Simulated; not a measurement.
How long does CCSD(T) take for Ga2Sb?

Ga2Sb has 3 atoms, and is taken here with a charge of +1 and with spin multiplicity 1. A run at the CCSD(T)/def2-TZVPP level (146 basis functions) finished in 52 s, on 4 threads of an Arm Neoverse V2, building on an earlier run.

Neighbour distances: Ga–Sb 2.97 Å. Single points, run with an electronic-structure code. Settings: no search from other starts. Each run used 4 threads of an Arm Neoverse V2.

Method     Basis                       Energy (hartree)  Correlation energy (hartree)  HOMO–LUMO gap (eV)  Wall time  Notes
PBE-D4     def2-TZVP (146 functions)   −4089.12635       –                             –                   2.2 s      core potential; started from an earlier run
revPBE-D4  def2-TZVP (146 functions)   −4089.48712       –                             –                   2.1 s      core potential; started from an earlier run
r²SCAN-D4  def2-TZVP (146 functions)   −4089.75478       –                             –                   5.5 s      core potential; started from an earlier run; also forces
HF         STO-3G (63 functions)       −10052.85419      –                             6.89                2.2 s
BHLYP-D4   def2-TZVP (146 functions)   −4089.60354       –                             2.76                3.8 s      core potential; started from an earlier run
LC-ωPBE    def2-TZVP (146 functions)   −4089.18303       –                             5.67                2.8 s      core potential; started from an earlier run
PBE0-D4    def2-TZVP (146 functions)   −4089.20294       –                             1.18                3.9 s      core potential; started from an earlier run
B2PLYP     def2-TZVP (146 functions)   −4088.76618       –                             –                   2.9 s      22 frozen orbitals; core potential; started from an earlier run
MP2        def2-TZVP (146 functions)   −4086.22549       −0.68521                      –                   2.1 s      22 frozen orbitals; core potential; started from an earlier run
CCSD(T)    def2-TZVPP (146 functions)  −4086.25247       −0.71218                      –                   52 s       22 frozen orbitals; core potential; started from an earlier run

No ratio to PBE-D4/def2-TZVP is drawn for the higher levels, because of different settings or a start from an earlier run.

The CCSD(T)/def2-TZVPP run was launched with:
    dft run in.yaml --threads 4 --pin off --events-out ev --progress --plain --max-ram 3916MiB

Times are wall-clock times, each measured once on a shared host, where other jobs can slow it. The program was a development build of December 2026, and later builds may differ in speed. Results belong to these settings; their convergence is not shown here.
